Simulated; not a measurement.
# What PBEsol and HSE06 cost for Si25O47

The system is a supercell of composition Si25O47. A run at the HSE06 level (72 atoms, 1×1×1 shifted k mesh) took 17 s, on one NVIDIA GB300 GPU and 8 threads of an Arm Neoverse V2.

Cell: 72 atoms, edges of 9.902, 9.902 and 10.886 Å, angles of 90°, 90° and 120°, 12.84 Å³ per atom. Single point with forces, populations and analysis of states, computed with an electronic-structure code. Settings: plane waves to 420 eV with PAW; a 1×1×1 shifted k mesh; no spin polarisation; symmetry off. HSE06 took 17 s on one NVIDIA GB300 GPU and 8 threads of an Arm Neoverse V2. Result: gap 2.45 eV, largest force 0.419 eV/Å.

Starting cell: 72 atoms, edges of 9.902, 9.902 and 10.886 Å, angles of 90°, 90° and 120°, 12.84 Å³ per atom. Its atoms' positions may differ from those above. Relaxation of the atoms, computed with an electronic-structure code. Further output: populations. Settings: plane waves to 420 eV with PAW; a 1×1×1 shifted k mesh; no spin polarisation; symmetry off. PBEsol took 13 s on one NVIDIA GB300 GPU and 8 threads of an Arm Neoverse V2. Result: gap 1.32 eV.

The HSE06 run was launched with `dft run in.yaml --threads 8 --pin off --max-ram 118750MiB --runs-dir r --events-out ev --progress --plain --backend cuda --devices 0,`.

Each time is the wall time of a single run on a shared host, where other jobs can slow it. Other jobs may have used the GPU too. The program was a development build of December 2026, and later builds may differ in speed. Gaps lie between the cell's highest filled and lowest empty level on the k mesh. The 1×1×1 mesh is coarse, and a denser one would cost more. The results hold for the settings shown, and need not be converged.
